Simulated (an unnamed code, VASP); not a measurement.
How long does r²SCAN take for RbBH4?

The system is a crystal of composition RbBH4. A relaxation of cell and atoms at the r²SCAN+rVV10 level (6 atoms, 8×8×6 k mesh) took 90 min in VASP, with 1 MPI rank on an Intel Xeon.

Starting cell: 6 atoms, space group C2/m, edges of 4.488, 4.488 and 6.298 Å, angles of 128.2°, 128.2° and 38°, 9.85 Å³ per atom. Relaxation of cell and atoms, computed with VASP 6.6.1. Settings: plane waves to 550 eV with PAW (B, H, Rb_sv); an 8×8×6 k mesh; no spin polarisation. r²SCAN+rVV10 took 90 min with 1 MPI rank on an Intel Xeon. Result: relaxed volume 10.19 Å³/atom, gap 0.01 eV.

The time of r²SCAN+rVV10 includes a first relaxation with PBE, which took 9.7 min.

Starting cell: 6 atoms, space group C2/m, edges of 4.330, 4.330 and 5.620 Å, angles of 94.6°, 94.6° and 107.3°, 16.62 Å³ per atom. Relaxation of cell and atoms, computed with the unnamed code. Settings: plane waves to 420 eV with PAW; a 3×3×2 k mesh; no spin polarisation; PBE. Result: relaxed volume 15.83 Å³/atom, no gap.

Each step of the r²SCAN+rVV10 run was launched with:
    mpirun -np 1 vasp_std > vasp.out

Times are wall-clock times, each measured once on a host shared with other jobs, which makes it rough. Gaps are read on the k mesh, which can miss the band edges. The 3×3×2 mesh is coarse, and a denser one would cost more. Results belong to these settings; their convergence is not shown here.
